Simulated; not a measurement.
# SnN2F2: results and run times by method

The system is a crystal of composition SnN2F2. A relaxation of cell and atoms at the r²SCAN level (5 atoms, 6×6×8 k mesh) took 5.9 min, on 2 threads of an Arm Neoverse V2. Every run below took under ten minutes.

Starting cell: 5 atoms, space group C2/m, edges of 5.132, 5.132 and 3.737 Å, angles of 106.7°, 106.7° and 62.1°, 16.39 Å³ per atom. Relaxations of cell and atoms, run with an electronic-structure code. Settings: a 6×6×8 k mesh; no spin polarisation. Hardware for each run: 2 threads of an Arm Neoverse V2.
- LDA (plane waves to 420 eV with PAW): 2.4 min; relaxed volume 19.83 Å³/atom, gap 2.06 eV
- r²SCAN (plane waves to 500 eV with PAW): 5.9 min; relaxed volume 24.06 Å³/atom, gap 2.36 eV

No cost ratio is given, since the runs differ in settings.

The r²SCAN run was launched with `dft run input.yaml --threads 2 --pin off --max-ram 5632MiB --backend cpu --events-out ev --progress --plain --runs-dir out`.

Each time is the wall time of a single run on a host shared with other jobs, which makes it rough. The times of the program are those of a development build of December 2026. Gaps are read on the k mesh, which can miss the band edges. Results belong to these settings; their convergence is not shown here.
